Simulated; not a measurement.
# How long does CCSD(T) take for CH7BSi?

CH7BSi has 10 atoms, and is taken here as neutral and with spin multiplicity 1. A run at the CCSD(T)/def2-TZVPP level (202 basis functions) took 42 s, on 2 threads of an Arm Neoverse V1. Every run below took under a minute.

Neighbour distances include: Si–C 1.83 Å, B–Si 2.18 Å, B–C 1.61 Å, Si–H 1.48 to 1.58 Å. Single points, run with an electronic-structure code. Settings: def2-TZVPP (202 functions). Hardware for each run: 2 threads of an Arm Neoverse V1.

| Method | Energy (hartree) | Correlation energy (hartree) | HOMO–LUMO gap (eV) | Wall time | Notes |
| --- | --- | --- | --- | --- | --- |
| PBE-D4 | −356.40494 | – | – | 2.2 s |  |
| r²SCAN-D4 | −356.59038 | – | – | 4.3 s |  |
| B3LYP-D4 | −356.70454 | – | – | 2.4 s |  |
| PBE0-D4 | −356.45338 | – | 7.94 | 2.6 s |  |
| ωB97M-V | −356.58461 | – | – | 9.0 s |  |
| CCSD(T) | −356.04843 | −0.49393 | – | 42 s | 7 frozen orbitals |

On like hardware and at like settings, r²SCAN-D4 took about 2.0 times as long as PBE-D4, ωB97M-V about 4.2 times and CCSD(T) about 19 times.

The CCSD(T) run was launched with `dft run in.yaml --threads 2 --pin off --events-out ev --progress --plain --max-ram 4352MiB`.

Each time is the wall time of a single run on a shared host, where other jobs can slow it. The times of the program are those of a development build of December 2026. Unless noted, its times include a search for a lower state from other starts. The results hold for the settings shown, and need not be converged.
